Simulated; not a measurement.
# Ca31NbF64: results and run times by method

The system is a supercell of composition Ca31NbF64 with a charge of −1 per cell. A run at the HSE06 level (96 atoms, 1×1×1 shifted k mesh) needed 30 s, on one NVIDIA GB200 GPU and 8 threads of an Arm Neoverse V2. Every run below took under a minute.

Cell: 96 atoms, edges of 10.843 Å, angles of 90°, 13.28 Å³ per atom. Single point with forces, populations and analysis of states, run with an electronic-structure code. Settings: plane waves to 420 eV with PAW; a 1×1×1 shifted k mesh; no spin polarisation; symmetry off. HSE06 took 30 s on one NVIDIA GB200 GPU and 8 threads of an Arm Neoverse V2. Result: gap 1.44 eV, largest force 0.206 eV/Å.

Starting cell: 96 atoms, edges of 10.843 Å, angles of 90°, 13.28 Å³ per atom. Its atoms' positions may differ from those above. Relaxation of the atoms, computed with an electronic-structure code. Further output: populations. Settings: plane waves to 420 eV with PAW; a 1×1×1 shifted k mesh; no spin polarisation; symmetry off. PBEsol took 6.3 s on one NVIDIA GB200 GPU and 8 threads of an Arm Neoverse V2. Result: gap 0.52 eV.

The HSE06 run was launched with `dft run in.yaml --threads 8 --pin off --max-ram 118750MiB --runs-dir r --events-out ev --progress --plain --backend cuda --devices 0, --max-vram 170GiB`.

Each time is the wall time of a single run on a host shared with other jobs, which makes it rough. Other jobs may have used the GPU too. The program was a development build of December 2026, and later builds may differ in speed. Gaps lie between the cell's highest filled and lowest empty level on the k mesh. The results hold for the settings shown, and need not be converged.
